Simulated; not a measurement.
# What r²SCAN and CCSD(T) cost for C2H7BMgO

C2H7BMgO (SMILES CB(C)[O][MgH]) has 12 atoms, and is taken here as neutral and with spin multiplicity 1. A run at the CCSD(T)/def2-SVP level (109 basis functions) took 24 s, on 2 threads of an Intel Xeon at 2.5 GHz (Skylake/Cascade Lake).

Neighbour distances include: Mg–O 1.81 Å, B–O 1.34 Å, B–C 1.59 Å, Mg–H 1.69 Å. Single points, computed with an electronic-structure code. Hardware for each run: 2 threads of an Intel Xeon at 2.5 GHz (Skylake/Cascade Lake).
- PBE0 (def2-TZVPD, 249 functions; also forces): 16 s; energy −380.41742 hartree, HOMO–LUMO gap 6.03 eV, dipole 1.25 D
- MP2 (def2-TZVPP, 254 functions; 5 frozen orbitals): 14 s; energy −380.03618 hartree, correlation energy −0.89519 hartree
- CCSD(T) (def2-SVP, 109 functions; 5 frozen orbitals): 24 s; energy −379.53092 hartree, correlation energy −0.66399 hartree

No ratio to PBE0/def2-TZVPD is drawn for MP2/def2-TZVPP or CCSD(T)/def2-SVP, since the runs differ in settings.

Another geometry was used too. Neighbour distances include: Mg–O 1.72 Å, B–O 1.32 Å, B–C 1.61 Å, Mg–H 1.55 Å. Single point, computed with an electronic-structure code. Settings: def2-SVP (109 functions); no search from other starts. r²SCAN-D4 took 5.5 s on 2 threads of an Intel Xeon at 2.5 GHz (Skylake/Cascade Lake). Result: energy −380.32592 hartree.

The CCSD(T)/def2-SVP run was launched with `dft run input.yaml --threads 2 --pin off --max-ram 4350MiB --events-out events.jsonl --progress --plain --runs-dir runs`.

Each time is the wall time of a single run on a host shared with other jobs, which makes it rough. The times of the program are those of a development build of December 2026. Unless noted, its times include a search for a lower state from other starts. Results belong to these settings; their convergence is not shown here.
